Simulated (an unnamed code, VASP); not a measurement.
# How long does HSE06 take for MgIn15P15?

The system is a supercell of composition MgIn15P15. A run at the HSE06 level (31 atoms, 1×1×1 shifted k mesh) needed 24 min in VASP, with 1 MPI rank on an AMD EPYC (Zen 3).

Cell: 31 atoms, edges of 10.233 Å, angles of 109.5°, 26.61 Å³ per atom. Single points with forces and stress, computed with VASP 6.6.1. Settings: a 1×1×1 shifted k mesh; no spin polarisation; symmetry off.
- PBE (plane waves to 400 eV with PAW (In_d, Mg, P); also fields on a grid): 3.4 min with 1 MPI rank on an AMD EPYC (Zen 5); gap 1.57 eV, pressure 0.4 GPa, largest force 0.008 eV/Å
- r²SCAN (plane waves to 440 eV with PAW (In_d, Mg, P)): 16 min with 1 MPI rank on an AMD EPYC (Zen 5); gap 1.79 eV, pressure −1.3 GPa, largest force 0.137 eV/Å
- HSE06 (plane waves to 400 eV with PAW (In_d, Mg, P); PRECFOCK = Fast; also fields on a grid): 24 min with 1 MPI rank on an AMD EPYC (Zen 3); gap 2.29 eV, pressure −1.7 GPa, largest force 0.210 eV/Å

No ratio to PBE is drawn for r²SCAN or HSE06, since the runs differ in hardware or settings. From PBE to HSE06 the gap goes from 1.57 to 2.29 eV. The times of r²SCAN and HSE06 include a first step with PBE, which took 3.4 min and 4.8 min.

Cell: 31 atoms, edges of 10.233 Å, angles of 109.5°, 26.61 Å³ per atom. Its atoms' positions may differ from those above. Single points with forces, run with the unnamed code. Settings: no spin polarisation.
- PBE (plane waves to 420 eV with PAW (an earlier set); 2×2×2 shifted mesh): gap 1.15 eV, largest force 0.037 eV/Å
- r²SCAN (plane waves to 500 eV with PAW (an earlier set); 1×1×1 shifted mesh): gap 1.80 eV, largest force 0.128 eV/Å

No ratio to PBE is drawn for r²SCAN (CPU) or r²SCAN (GPU), since the runs differ in hardware or settings.

Each step of the HSE06 run was launched with `mpirun -np 1 vasp_std > vasp.out`.

Each time is the wall time of a single run on a shared host, where other jobs can slow it. Gaps lie between the cell's highest filled and lowest empty level on the k mesh. The 1×1×1 mesh is coarse, and a denser one would cost more. Results belong to these settings; their convergence is not shown here.
